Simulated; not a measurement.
Hf3TiO3 at 2 levels of theory: results, times and hardware

The system is a crystal of composition Hf3TiO3. A run at the r²SCAN level (7 atoms, 8×8×6 k mesh) needed 2.6 min, on 1 thread of an Intel Xeon at 2.5 GHz (Skylake/Cascade Lake). Every run below took under five minutes.

Cell: 7 atoms, space group P4mm, edges of 4.273, 4.273 and 5.166 Å, angles of 90°, 13.47 Å³ per atom. Single points with forces and stress, run with an electronic-structure code. Settings: no spin polarisation. Each run used 1 thread of an Intel Xeon at 2.5 GHz (Skylake/Cascade Lake).

Method  Basis        k mesh  Gap (eV)  Pressure (GPa)  Largest force (eV/Å)  Wall time
PBE     PAW, 420 eV  6×6×4   none      0.0             0.117                 38 s
r²SCAN  PAW, 500 eV  8×8×6   none      −3.8            0.136                 2.6 min

No ratio is drawn from the two times, since the runs differ in settings.

The r²SCAN run was launched with:
    dft run input.yaml --threads 1 --pin off --max-ram 2560MiB --backend cpu --events-out ev --progress --plain --runs-dir out

Each time is the wall time of a single run on a shared host, where other jobs can slow it. The program was a development build of December 2026, and later builds may differ in speed. Results belong to these settings; their convergence is not shown here.
